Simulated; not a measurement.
Timings for CHAlFO2: r²SCAN and PBE0

CHAlFO2 has 6 atoms, and is taken here with a charge of −1 and with spin multiplicity 3, which need not be its ground state. A run at the PBE0/def2-TZVPD level (209 basis functions) needed 18 s, on 2 threads of an Intel Xeon at 2.5 GHz (Skylake/Cascade Lake). Every run below took under a minute.

Neighbour distances include: Al–F 1.73 Å, Al–O 1.87 Å, Al–C 2.30 Å, C–O 1.35 Å. Single point, run with an electronic-structure code. Settings: def2-TZVPD (209 functions); unrestricted. PBE0 took 18 s on 2 threads of an Intel Xeon at 2.5 GHz (Skylake/Cascade Lake). Result: energy −531.22222 hartree.

Another geometry was used too. Neighbour distances include: Al–F 1.70 Å, Al–O 1.80 Å, Al–C 2.19 Å, C–O 1.33 Å. Single point, computed with an electronic-structure code. Settings: def2-SVPD (121 functions); unrestricted; no search from other starts. r²SCAN-D4 took 6.0 s on 2 threads of an Intel Xeon at 2.5 GHz (Skylake/Cascade Lake). Result: energy −531.07086 hartree.

The highest filled level lies above zero in at least one run, where the extra charge is then held only by the finite basis.

The PBE0/def2-TZVPD run was launched with:
    dft run input.yaml --threads 2 --pin off --max-ram 4350MiB --events-out events.jsonl --progress --plain --runs-dir runs

Times are wall-clock times, each measured once on a host shared with other jobs, which makes it rough. The program was a development build of December 2026, and later builds may differ in speed. Unless noted, its times include a search for a lower state from other starts. Results belong to these settings; their convergence is not shown here.
